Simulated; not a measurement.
# How long does PBE0 take for Cu3Cl6?

Cu3Cl6 has 9 atoms, and is taken here with a charge of −1 and with spin multiplicity 1. A run at the PBE0-D4/def2-TZVP level (357 basis functions) needed 63 s, on 4 threads of an Arm Neoverse V1. Every run below took under five minutes.

Neighbour distances: Cu–Cu 2.72 to 2.87 Å, Cu–Cl 2.12 to 2.85 Å. Single points, computed with an electronic-structure code. Settings: def2-TZVP (357 functions); no search from other starts. Each one ran with 4 threads of an Arm Neoverse V1.
- PBE-D4 (started from an earlier run): 13 s; energy −7681.47303 hartree
- B97M-V (started from an earlier run): 42 s; energy −7681.57009 hartree, HOMO–LUMO gap 0.10 eV
- PBE0-D4: 63 s; energy −7681.63113 hartree, HOMO–LUMO gap 1.21 eV

No ratio to PBE-D4 is drawn for B97M-V or PBE0-D4, because of different settings or a start from an earlier run.

The PBE0-D4 run was launched with `dft run in.yaml --threads 4 --pin off --events-out ev --progress --plain --max-ram 6963MiB`.

Each time is the wall time of a single run on a host shared with other jobs, which makes it rough. The program was a development build of December 2026, and later builds may differ in speed. Results belong to these settings; their convergence is not shown here.
